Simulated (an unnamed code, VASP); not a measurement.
SnI2: results and run times by method

The system is a crystal of composition SnI2. A run at the G₀W₀@PBE level (3 atoms, 4×4×4 k mesh) needed 13 min in the unnamed code, on 2 threads of an Arm Neoverse V2.

Cell: 3 atoms, space group Fm-3m, edges of 5.536 Å, angles of 60°, 39.99 Å³ per atom. Single points, computed with the unnamed code. Settings: a 4×4×4 k mesh; no spin polarisation.

Method      Basis        Gap (eV)  Pressure (GPa)  Wall time  Hardware                                        Notes
PBE         PAW, 420 eV  1.44      0.4             1.7 s      4 threads, Arm Neoverse N1                      also forces, stress and fields on a grid
r²SCAN      PAW, 500 eV  1.76      0.0             1.6 s      4 threads, Arm Neoverse V2                      also forces and stress
HSE06       PAW, 420 eV  2.13      −0.2            37 s       4 threads, Arm Neoverse V2                      also forces, stress and bands on a path
PBE0        PAW, 420 eV  2.79      −0.2            57 s       2 threads, Intel Xeon 6975P-C (Granite Rapids)  also forces, stress and bands on a path
G₀W₀@HSE06  PAW, 420 eV  2.39      –               11 min     2 threads, Arm Neoverse V2                      451 empty bands; screening to 140 eV; contour deformation
G₀W₀@LDA    PAW, 420 eV  2.05      –               2.8 min    2 threads, Arm Neoverse V2                      451 empty bands; screening to 140 eV; contour deformation
G₀W₀@PBE    PAW, 420 eV  2.16      –               13 min     2 threads, Arm Neoverse V2                      828 empty bands; screening to 210 eV; contour deformation

No ratio to PBE is drawn for the higher levels, since the runs differ in hardware and settings. From PBE to HSE06 the gap goes from 1.44 to 2.13 eV. The 2.39 eV of G₀W₀@HSE06 is a quasiparticle gap; its starting point has 2.13 eV.

The cell is the same as above. Single points, computed with VASP 6.6.1. Settings: a 4×4×4 k mesh; no spin polarisation.

Method       Basis                        Gap (eV)  Pressure (GPa)  Hardware                                 Notes
PBE          PAW (I, Sn_d), 500 eV        1.44      0.3             1 MPI rank, Intel Xeon
r²SCAN       PAW (I, Sn_d), 550 eV        1.75      0.0             1 MPI rank, Intel Xeon                   also fields on a grid
HSE06        PAW (I, Sn_d), 400 eV        2.14      −0.3            1 MPI rank, Intel Xeon (Emerald Rapids)
G₀W₀@PBEsol  PAW (I_GW, Sn_d_GW), 500 eV  1.90      –               1 MPI rank, Intel Xeon                   328 bands; screening to 60 eV; PRECFOCK = Fast

The 1.90 eV of G₀W₀@PBEsol is a quasiparticle gap; its starting point has 1.36 eV.

The starting cell is the same as above. Relaxation of cell and atoms, computed with the unnamed code. Further output: fields on a grid. Settings: plane waves to 420 eV with PAW; a 4×4×4 k mesh; no spin polarisation. HSE06 took 46 s on 2 threads of an Intel Xeon 6975P-C (Granite Rapids). Result: relaxed volume 39.69 Å³/atom, gap 2.13 eV.

Starting cell: 3 atoms, space group Fm-3m, edges of 5.559 Å, angles of 60°, 40.48 Å³ per atom. Relaxations of cell and atoms, run with the unnamed code. Settings: a 6×6×6 k mesh; no spin polarisation. Hardware for each run: 2 threads of an Intel Xeon 6975P-C (Granite Rapids).

Method  Basis        Relaxed volume (Å³/atom)  Gap (eV)  Wall time
LDA     PAW, 420 eV  36.66                     1.25      3.9 s
r²SCAN  PAW, 500 eV  39.99                     1.79      7.9 s

No ratio is drawn from the two times, since the runs differ in settings.

The G₀W₀@PBE run was launched with:
    dft run input.yaml --threads 2 --pin off --max-ram 3686MiB --backend cpu --events-out ev --progress --plain --runs-dir out

Times are wall-clock times, each measured once on a host shared with other jobs, which makes it rough. The times of the unnamed code are those of a development build of December 2026. Gaps are read on the k mesh, which can miss the band edges. Results belong to these settings; their convergence is not shown here.
